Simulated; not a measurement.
# Timings for CH8GeSSi: PBE, CCSD(T) and more

CH8GeSSi (SMILES [SiH3][CH2][GeH2][SH]) has 12 atoms, and is taken here as neutral and with spin multiplicity 1. A run at the CCSD(T)/def2-TZVPP level (275 basis functions) needed 3.2 min, on 4 threads of an AMD EPYC 7B13 (Zen 3). Every run below took under five minutes.

Neighbour distances include: Ge–S 2.23 Å, Ge–C 1.95 Å, Si–C 1.87 Å, Ge–H 1.54 Å. Single points, computed with an electronic-structure code. Hardware for each run: 4 threads of an AMD EPYC 7B13 (Zen 3).

| Method | Basis | Energy (hartree) | Correlation energy (hartree) | HOMO–LUMO gap (eV) | Dipole (D) | Wall time | Notes |
| --- | --- | --- | --- | --- | --- | --- | --- |
| PBE-D4 | def2-TZVPP (275 functions) | −2806.96937 | – | 5.38 | 1.91 | 3.1 s | also forces |
| r²SCAN-D4 | def2-TZVPP (275 functions) | −2807.58097 | – | 5.96 | 2.00 | 5.5 s | also forces |
| B3LYP-D4 | def2-TZVPP (275 functions) | −2807.77886 | – | 7.00 | 1.94 | 6.5 s | also forces |
| PBE0-D4 | def2-TZVPP (275 functions) | −2807.10019 | – | 7.52 | – | 4.2 s |  |
| ωB97X-V | def2-TZVPP (275 functions) | −2807.36439 | – | 11.80 | – | 9.0 s |  |
| B2PLYP | def2-TZVPP (275 functions) | −2807.00592 | – | – | – | 6.5 s | 20 frozen orbitals |
| MP2 | def2-QZVPP (526 functions) | −2805.53687 | −1.04844 | – | – | 29 s | 20 frozen orbitals |
| CCSD(T) | def2-TZVPP (275 functions) | −2805.26236 | −0.83804 | – | – | 3.2 min | 20 frozen orbitals |

With matching settings and hardware, r²SCAN-D4/def2-TZVPP took about 1.8 times as long as PBE-D4/def2-TZVPP, and B3LYP-D4/def2-TZVPP about 2.1 times. No ratio to PBE-D4/def2-TZVPP is drawn for the other higher levels, since the runs differ in settings.

The CCSD(T)/def2-TZVPP run was launched with `dft run in.yaml --threads 4 --pin off --events-out ev --progress --plain --max-ram 10444MiB`.

Each time is the wall time of a single run on a shared host, where other jobs can slow it. The program was a development build of December 2026, and later builds may differ in speed. Unless noted, its times include a search for a lower state from other starts. The results hold for the settings shown, and need not be converged.
